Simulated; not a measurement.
# What PBE and MP2 cost for ScAl4

ScAl4 has 5 atoms, and is taken here with a charge of −1 and with spin multiplicity 1. A run at the MP2/def2-TZVPD level (220 basis functions) finished in 27 s, on 4 threads of an Arm Neoverse V1, building on an earlier run.

Neighbour distances: Sc–Al 2.60 to 2.78 Å, Al–Al 2.60 to 2.71 Å. Single points, run with an electronic-structure code. Settings: def2-TZVPD (220 functions); no search from other starts; started from an earlier run. Hardware for each run: 4 threads of an Arm Neoverse V1.

| Method | Energy (hartree) | Correlation energy (hartree) | HOMO–LUMO gap (eV) | Wall time | Notes |
| --- | --- | --- | --- | --- | --- |
| PBE-D4 | −1729.68684 | – | 0.16 | 4.3 s | also forces |
| r²SCAN-D4 | −1730.26988 | – | 0.26 | 8.5 s |  |
| HF | −1727.30044 | – | 4.59 | 12 s |  |
| HSE06-D4 | −1729.74003 | – | 0.66 | 6.0 s |  |
| PBE0-D4 | −1729.76850 | – | 1.35 | 9.0 s |  |
| r²SCANh-D4 | −1730.24685 | – | 0.72 | 14 s |  |
| MP2 | −1727.92484 | −0.62438 | – | 27 s | 25 frozen orbitals |

No ratio to PBE-D4 is drawn for the higher levels, since the runs differ in settings.

The MP2 run was launched with `dft run in.yaml --threads 4 --pin off --events-out ev --progress --plain --max-ram 4787MiB`.

Times are wall-clock times, each measured once on a shared host, where other jobs can slow it. The times of the program are those of a development build of December 2026. The results hold for the settings shown, and need not be converged.
